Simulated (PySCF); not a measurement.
# CH2AlN at 2 levels of theory: results, times and hardware

CH2AlN has 5 atoms, and is taken here as neutral and with spin multiplicity 1. A run at the LC-ωPBE/ma-def2-TZVP level (123 basis functions) finished in 3.9 s in PySCF, on 1 thread of an Arm Neoverse V1. Every run below took under ten seconds.

Neighbour distances: Al–N 1.91 Å, Al–C 2.36 Å, C–N 1.27 Å, C–H 1.11 to 1.13 Å. Single points, computed with PySCF 2.14.0 (with in-house routines). Settings: density fitting. Each one ran with 1 thread of an Arm Neoverse V1.

| Method | Basis | Energy (hartree) | HOMO–LUMO gap (eV) | Dipole (D) | Wall time |
| --- | --- | --- | --- | --- | --- |
| LC-ωPBE | ma-def2-TZVP (123 functions) | −336.32549 | 9.02 | 1.43 | 3.9 s |
| PBE0-D3(BJ) | 6-31G (35 functions) | −336.15427 | 4.56 | 1.45 | 0.47 s |

No ratio is drawn from the two times, since the runs differ in settings.

Times are wall-clock times, each measured once on a host shared with other jobs, which makes it rough. The results hold for the settings shown, and need not be converged.
